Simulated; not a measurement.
# C4H9ClGeO at 3 levels of theory: results, times and hardware

C4H9ClGeO (SMILES Cl[CH2][GeH]1[CH2]CC[O]1) has 16 atoms, and is taken here as neutral and with spin multiplicity 1. A run at the CCSD(T)/def2-SVP level (165 basis functions) needed 73 s, on 4 threads of an Arm Neoverse V1. Every run below took under five minutes.

Neighbour distances include: Ge–O 1.82 Å, Ge–C 1.97 to 1.98 Å, C–Cl 1.80 Å, C–O 1.43 Å. Single points, computed with an electronic-structure code. Each run used 4 threads of an Arm Neoverse V1.
- MP2 (def2-TZVPP, 371 functions; 19 frozen orbitals): 14 s; energy −2767.92411 hartree, correlation energy −1.36889 hartree
- CCSD(T) (def2-SVP, 165 functions; 19 frozen orbitals): 73 s; energy −2767.07159 hartree, correlation energy −1.20548 hartree

No ratio is drawn from the two times, since the runs differ in settings.

Another geometry was used too. Neighbour distances include: Ge–O 1.78 Å, Ge–C 2.00 to 2.01 Å, C–Cl 1.77 Å, C–O 1.41 Å. Single point, computed with an electronic-structure code. Settings: def2-SVP (165 functions); no search from other starts. r²SCAN-D4 took 3.3 s on 4 threads of an Arm Neoverse V1. Result: energy −2769.53655 hartree.

The CCSD(T)/def2-SVP run was launched with `dft run input.yaml --threads 4 --pin off --max-ram 7830MiB --events-out events.jsonl --progress --plain --runs-dir runs`.

Each time is the wall time of a single run on a host shared with other jobs, which makes it rough. The times of the program are those of a development build of December 2026. Unless noted, its times include a search for a lower state from other starts. Results belong to these settings; their convergence is not shown here.
